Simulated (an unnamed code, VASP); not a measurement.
# The cost of calculations on Ga3AlN4

The system is a crystal of composition Ga3AlN4. A run at the HSE06 level (8 atoms, 4×4×4 k mesh) took 35 s in the unnamed code, on 4 threads of an AMD EPYC 9R45 (Zen 5).

Cell: 8 atoms, space group I-42m, edges of 5.468 Å, angles of 131.8°, 131.8° and 70.6°, 11.13 Å³ per atom. Single points with forces, stress and bands on a path, run with the unnamed code. Settings: no spin polarisation. Each one ran with 4 threads of an AMD EPYC 9R45 (Zen 5).
- PBE (plane waves to 420 eV with PAW; 8×8×8 mesh; also fields on a grid): 3.4 s; gap 2.34 eV, pressure 5.8 GPa, largest force 0.077 eV/Å
- r²SCAN (plane waves to 500 eV with PAW; 8×8×8 mesh): 5.0 s; gap 2.80 eV, pressure 0.0 GPa, largest force 0.002 eV/Å
- HSE06 (plane waves to 420 eV with PAW; 4×4×4 mesh): 35 s; gap 3.62 eV, pressure −0.2 GPa, largest force 0.017 eV/Å
- PBE0 (plane waves to 420 eV with PAW; 4×4×4 mesh): 34 s; gap 4.32 eV, pressure −0.3 GPa, largest force 0.020 eV/Å

No ratio to PBE is drawn for r²SCAN, HSE06 or PBE0, since the runs differ in settings.

Starting cell: 8 atoms, space group I-42m, edges of 5.524 Å, angles of 131.8°, 131.8° and 70.6°, 11.48 Å³ per atom. Relaxation of cell and atoms, run with VASP 6.6.1. Settings: plane waves to 600 eV with PAW (Al, Ga_d, N); an 8×8×8 k mesh; no spin polarisation. r²SCAN result: relaxed volume 11.17 Å³/atom, gap 2.78 eV.

The HSE06 run was launched with `dft run input.yaml --threads 4 --pin off --max-ram 6451MiB --backend cpu --events-out ev --progress --plain --runs-dir out`.

Each time is the wall time of a single run on a host shared with other jobs, which makes it rough. The unnamed code was a development build of December 2026, and later builds may differ in speed. Gaps are read on the k mesh, which can miss the band edges. The results hold for the settings shown, and need not be converged.
